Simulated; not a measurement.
# SiH3Se: results and run times by method

SiH3Se has 5 atoms, and is taken here with a charge of −1 and with spin multiplicity 1. A run at the CCSD(T)/def2-TZVPPD level (156 basis functions) finished in 25 s, on 2 threads of an Arm Neoverse V2.

Neighbour distances: Si–Se 2.15 Å, Se–H 1.61 Å. Single points, run with an electronic-structure code. Settings: def2-TZVPPD (156 functions). Hardware for each run: 2 threads of an Arm Neoverse V2.
- PBE-D4: 3.9 s; energy −2692.19369 hartree
- r²SCAN-D4: 8.5 s; energy −2692.65186 hartree
- B3LYP-D4: 2.5 s; energy −2692.75336 hartree
- PBE0-D4: 2.0 s; energy −2692.28088 hartree, HOMO–LUMO gap 2.19 eV
- ωB97M-V: 8.0 s; energy −2692.49981 hartree
- CCSD(T) (14 frozen orbitals): 25 s; energy −2690.79797 hartree, correlation energy −0.51588 hartree

With matching settings and hardware, r²SCAN-D4 took about 2.2 times as long as PBE-D4, ωB97M-V about 2.0 times and CCSD(T) about 6.3 times. The highest filled level lies above zero in at least one run, where the extra charge is then held only by the finite basis.

The CCSD(T) run was launched with `dft run in.yaml --threads 2 --pin off --events-out ev --progress --plain --max-ram 4352MiB`.

Times are wall-clock times, each measured once on a shared host, where other jobs can slow it. The program was a development build of December 2026, and later builds may differ in speed. Unless noted, its times include a search for a lower state from other starts. Results belong to these settings; their convergence is not shown here.
